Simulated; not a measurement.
C7H18Ge at 3 levels of theory: results, times and hardware

C7H18Ge has 26 atoms, and is taken here as neutral and with spin multiplicity 3, which need not be its ground state. A run at the PBE0-D4/def2-TZVP level (373 basis functions) took 67 s, on 4 threads of an Arm Neoverse V2. Every run below took under five minutes.

Neighbour distances: Ge–C 1.96 to 1.97 Å, C–C 1.53 Å, C–H 1.10 to 1.11 Å. Single points, computed with an electronic-structure code. Settings: def2-TZVP (373 functions); unrestricted; no search from other starts. Each one ran with 4 threads of an Arm Neoverse V2.

Method     Energy (hartree)  Wall time  Notes
PBE-D4     −2353.76405       33 s       started from an earlier run
r²SCAN-D4  −2354.27340       30 s       started from an earlier run
PBE0-D4    −2353.85662       67 s

No ratio to PBE-D4 is drawn for r²SCAN-D4 or PBE0-D4, because of different settings or a start from an earlier run.

The PBE0-D4 run was launched with:
    dft run in.yaml --threads 4 --pin off --events-out ev --progress --plain --max-ram 6963MiB

Each time is the wall time of a single run on a host shared with other jobs, which makes it rough. The times of the program are those of a development build of December 2026. Results belong to these settings; their convergence is not shown here.
